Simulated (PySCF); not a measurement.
# Timings for C6H7F3OSi2: PBE and PBE0

C6H7F3OSi2 (SMILES O=C(C1=C[SiH2]C=C[SiH2]1)C(F)(F)F) has 19 atoms, and is taken here as neutral and with spin multiplicity 1. An NMR calculation at the PBE0/pcSseg-1 level (253 basis functions) finished in 61 s in PySCF, on 1 thread of an Arm Neoverse V1. Every run below took under five minutes.

Neighbour distances include: Si–C 1.87 to 1.90 Å, C–F 1.32 to 1.34 Å, C–O 1.21 Å, C–C 1.35 to 1.55 Å. NMR calculations, run with PySCF 2.14.0 (with in-house routines). Settings: density fitting. Each run used 1 thread of an Arm Neoverse V1.
- PBE (pcSseg-2, 544 functions): 4.8 min; mean C shielding 16.4 ppm, mean H shielding 25.01 ppm, HOMO–LUMO gap 2.89 eV
- PBE0 (pcSseg-1, 253 functions; continuum solvent, chloroform): 61 s; mean C shielding 25.7 ppm, mean H shielding 25.20 ppm, HOMO–LUMO gap 5.33 eV

No ratio is drawn from the two times, since the runs differ in settings.

Each time is the wall time of a single run on a shared host, where other jobs can slow it. The results hold for the settings shown, and need not be converged.
